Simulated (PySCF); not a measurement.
# How long does CAM-B3LYP take for NdH4S4?

NdH4S4 has 9 atoms, and is taken here with a charge of −1 and with spin multiplicity 1. A run at the CAM-B3LYP level (125 basis functions) needed 15 s in PySCF, on 2 threads of an Arm Neoverse V2, building on an earlier run. Every run below took under a minute.

Neighbour distances: Nd–S 2.73 Å, S–H 1.36 Å. Single points with forces, run with PySCF 2.14.0. Settings: Nd lcecp-1-SVP with ECP49, S def2-SVP, H def2-SVP (125 functions); density fitting; 3 f electrons in the core, outside the multiplicity; started from an earlier run. Each one ran with 2 threads of an Arm Neoverse V2.

| Method | Energy (hartree) | HOMO–LUMO gap (eV) | Wall time |
| --- | --- | --- | --- |
| BLYP | −1628.83407 | 3.92 | 10 s |
| HF | −1625.73051 | 10.51 | 5.4 s |
| CAM-B3LYP | −1628.89054 | 7.78 | 15 s |
| ωB97X | −1628.89135 | 9.77 | 15 s |

No ratio to BLYP is drawn for CAM-B3LYP or ωB97X, because of a start from an earlier run.

The CAM-B3LYP run was launched with `OMP_NUM_THREADS=2 python run.py`.

Each time is the wall time of a single run on a host shared with other jobs, which makes it rough. Results belong to these settings; their convergence is not shown here.
